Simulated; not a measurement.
# What HF and r²SCAN cost for C6H10O2

C6H10O2 (SMILES C=CC(=COC)OC) has 18 atoms, and is taken here as neutral and with spin multiplicity 1. A run at the r²SCAN-D4/def2-SVP level (162 basis functions) took 4.5 s, on 2 threads of an Arm Neoverse V1. Every run below took under ten seconds.

Neighbour distances: C–O 1.37 to 1.40 Å, C–C 1.33 to 1.45 Å, C–H 1.08 to 1.10 Å. Single points, run with an electronic-structure code. Hardware for each run: 2 threads of an Arm Neoverse V1.

| Method | Basis | Energy (hartree) | HOMO–LUMO gap (eV) | Wall time | Notes |
| --- | --- | --- | --- | --- | --- |
| r²SCAN-D4 | def2-SVP (162 functions) | −384.52407 | 3.70 | 4.5 s | no search from other starts |
| HF | STO-3G (50 functions) | −377.85145 | – | 0.36 s |  |

No cost ratio is given, since the runs differ in settings.

The r²SCAN-D4/def2-SVP run was launched with `dft run input.yaml --threads 2 --pin off --max-ram 5220MiB --events-out events.jsonl --progress --plain --runs-dir runs`.

Each time is the wall time of a single run on a shared host, where other jobs can slow it. The program was a development build of December 2026, and later builds may differ in speed. Unless noted, its times include a search for a lower state from other starts. Results belong to these settings; their convergence is not shown here.
